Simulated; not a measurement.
# How long does r²SCAN take for C5H7BrO?

C5H7BrO (SMILES BrC12COC(C1)C2) has 14 atoms, and is taken here as neutral and with spin multiplicity 1. A run at the r²SCAN-D4/def2-SVP level (151 basis functions) needed 2.7 s, on 4 threads of an Arm Neoverse V1.

Neighbour distances: C–Br 1.92 Å, C–O 1.42 to 1.43 Å, C–C 1.53 to 1.54 Å, C–H 1.08 to 1.09 Å. Single points, run with an electronic-structure code. Hardware for each run: 4 threads of an Arm Neoverse V1.

| Method | Basis | Energy (hartree) | Wall time | Notes |
| --- | --- | --- | --- | --- |
| r²SCAN-D4 | def2-SVP (151 functions) | −2843.39975 | 2.7 s | no search from other starts |
| HF | STO-3G (55 functions) | −2809.60742 | 0.26 s |  |

No ratio is drawn from the two times, since the runs differ in settings.

The r²SCAN-D4/def2-SVP run was launched with `dft run input.yaml --threads 4 --pin off --max-ram 7830MiB --events-out events.jsonl --progress --plain --runs-dir runs`.

Each time is the wall time of a single run on a shared host, where other jobs can slow it. The program was a development build of December 2026, and later builds may differ in speed. Unless noted, its times include a search for a lower state from other starts. Results belong to these settings; their convergence is not shown here.
